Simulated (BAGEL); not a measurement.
# What HF and B3LYP cost for C2H3BFO

C2H3BFO (SMILES C#C[BH-](O)F) has 8 atoms, and is taken here with a charge of −1 and with spin multiplicity 1. A run at the B3LYP/def2-SVP level (85 basis functions) took 6.0 s in BAGEL, on 1 thread of an AMD EPYC 9R45 (Zen 5).

Neighbour distances include: B–F 1.43 Å, B–O 1.49 Å, C–C 1.20 Å, B–C 1.60 Å. Single points, run with BAGEL 1.2.2. Settings: def2-SVP (85 functions); density fitting with qzvpp-jkfit. Each one ran with 1 thread of an AMD EPYC 9R45 (Zen 5).
- HF: 0.98 s; energy −276.30201 hartree, HOMO–LUMO gap 14.64 eV
- B3LYP: 6.0 s; energy −277.79204 hartree, HOMO–LUMO gap 7.23 eV
- PBE0: 6.6 s; energy −277.47808 hartree, HOMO–LUMO gap 7.70 eV

No ratio to HF is drawn for B3LYP or PBE0, because of a very short run.

The B3LYP run was launched with `BAGEL_NUM_THREADS=1 BAGEL dft.json > dft.out`.

Each time is the wall time of a single run on a shared host, where other jobs can slow it. Results belong to these settings; their convergence is not shown here.
